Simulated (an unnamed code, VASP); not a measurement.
Ga15Sb8As7 at 2 levels of theory: results, times and hardware

The system is an interface cell of composition Ga15Sb8As7. A run at the HSE06 level (30 atoms, 4×4×1 k mesh) finished in 43 s in the unnamed code, on one NVIDIA GB200 GPU and 8 threads of an Arm Neoverse V2.

Cell: 30 atoms, edges of 4.323, 4.323 and 50.255 Å, angles of 90°, 90° and 120°. Single point with forces, populations and analysis of states, computed with the unnamed code. Settings: plane waves to 420 eV with PAW; a 4×4×1 k mesh; no spin polarisation. HSE06 took 43 s on one NVIDIA GB200 GPU and 8 threads of an Arm Neoverse V2. Result: gap 0.02 eV, largest force 0.083 eV/Å.

The cell is the same as above. Single point with forces and stress, run with VASP 6.6.1. Settings: plane waves to 400 eV with PAW (As, Ga_d, Sb); a 6×6×1 k mesh; no spin polarisation; PBEsol with 1 MPI rank on an AMD EPYC (Zen 5). Result: gap 0.06 eV, largest force 0.014 eV/Å.

The HSE06 run was launched with:
    dft run in.yaml --threads 8 --pin off --max-ram 118750MiB --runs-dir r --events-out ev --progress --plain --backend cuda --devices 0, --max-vram 170GiB

Each time is the wall time of a single run on a host shared with other jobs, which makes it rough. Other jobs may have used the GPU too. The unnamed code was a development build of December 2026, and later builds may differ in speed. Gaps lie between the cell's highest filled and lowest empty level on the k mesh. The results hold for the settings shown, and need not be converged.
